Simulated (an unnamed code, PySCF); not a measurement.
# C5H13N: results and run times by method

C5H13N (SMILES CNCC(C)C) has 19 atoms, and is taken here as neutral and with spin multiplicity 1. A TDDFT calculation at the PBE0/def2-SVPD level (224 basis functions) took 36 s in PySCF, on 1 thread of an Arm Neoverse V2.

Neighbour distances: C–N 1.45 Å, C–C 1.53 Å, N–H 1.02 Å, C–H 1.09 to 1.11 Å. TDDFT calculations with polarisability, computed with PySCF 2.14.0 (with in-house routines). Settings: def2-SVPD (224 functions); density fitting. Hardware for each run: 1 thread of an Arm Neoverse V2.

| Method | Lowest singlet excitation (eV) | HOMO–LUMO gap (eV) | Wall time | Notes |
| --- | --- | --- | --- | --- |
| KT3 | 5.11 | 5.05 | 48 s | 1 singlet and 5 triplets |
| PBE0 | 5.90 | 7.18 | 36 s | 6 singlets and 2 triplets; also fields on a grid |

No cost ratio is given, since the runs differ in settings.

Neighbour distances: C–N 1.45 Å, C–C 1.53 Å, N–H 1.02 Å, C–H 1.09 to 1.11 Å. Single point, computed with the unnamed code. Settings: def2-SVP (149 functions); no search from other starts. r²SCAN-D4 result: energy −252.75665 hartree.

The r²SCAN-D4/def2-SVP run was launched with `dft run input.yaml --threads 4 --pin off --max-ram 7830MiB --events-out events.jsonl --progress --plain --runs-dir runs`.

Each time is the wall time of a single run on a shared host, where other jobs can slow it. Results belong to these settings; their convergence is not shown here.
